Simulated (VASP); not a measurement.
How long does PBE0 take for OsPb2ClF?

The system is a crystal of composition OsPb2ClF. A run at the PBE0 level (10 atoms, 2×2×2 k mesh) finished in 6.3 min in VASP, with 4 MPI ranks on an Intel Xeon Platinum 8488C (Sapphire Rapids). Every run below took under ten minutes.

Cell: 10 atoms, space group Cmme, edges of 5.816, 5.821 and 7.007 Å, angles of 114.5°, 90° and 90°, 21.58 Å³ per atom. Single points with forces and stress, computed with VASP 6.6.1. Settings: no spin polarisation.

Method  Basis                          k mesh  Gap (eV)  Pressure (GPa)  Largest force (eV/Å)  Wall time  Hardware                                                  Notes
PBE     PAW (Cl, F, Os, Pb_d), 600 eV  3×4×4   0.01      29.7            9.108                 4.8 min    1 MPI rank, Intel Xeon (Emerald Rapids)
PBEsol  PAW (Cl, F, Os, Pb_d), 600 eV  3×4×4   0.01      25.2            8.592                 4.2 min    1 MPI rank, Intel Xeon (Emerald Rapids)                   also fields on a grid
PBE0    PAW (Cl, F, Os, Pb_d), 520 eV  2×2×2   0.80      27.4            8.611                 6.3 min    4 MPI ranks, Intel Xeon Platinum 8488C (Sapphire Rapids)  PRECFOCK = Fast; also fields on a grid

No ratio to PBE is drawn for PBE0, since the runs differ in hardware and settings. The forces show that the atoms are well away from equilibrium. The time of PBE0 includes a first step with PBE, which took 24 s.

Each step of the PBE0 run was launched with:
    mpirun -np 4 vasp_std > vasp.out

Each time is the wall time of a single run on a shared host, where other jobs can slow it. Gaps are read on the k mesh, which can miss the band edges. The results hold for the settings shown, and need not be converged.
